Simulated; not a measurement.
C4H10AlF: results and run times by method

C4H10AlF (SMILES CC[CH](C)[AlH][F]) has 16 atoms, and is taken here as neutral and with spin multiplicity 1. A run at the r²SCAN-D4/def2-SVP level (138 basis functions) took 3.6 s, on 2 threads of an Arm Neoverse V2.

Neighbour distances include: Al–F 1.65 Å, Al–C 2.01 Å, C–C 1.52 to 1.54 Å, Al–H 1.53 Å. Single points, run with an electronic-structure code. Each run used 2 threads of an Arm Neoverse V2.

Method     Basis                     Energy (hartree)  HOMO–LUMO gap (eV)  Wall time  Notes
r²SCAN-D4  def2-SVP (138 functions)  −500.33979        5.25                3.6 s      no search from other starts
HF         STO-3G (44 functions)     −492.55746        –                   0.24 s

No ratio is drawn from the two times, since the runs differ in settings.

The r²SCAN-D4/def2-SVP run was launched with:
    dft run input.yaml --threads 2 --pin off --max-ram 6090MiB --events-out events.jsonl --progress --plain --runs-dir runs

Times are wall-clock times, each measured once on a host shared with other jobs, which makes it rough. The times of the program are those of a development build of December 2026. Unless noted, its times include a search for a lower state from other starts. The results hold for the settings shown, and need not be converged.
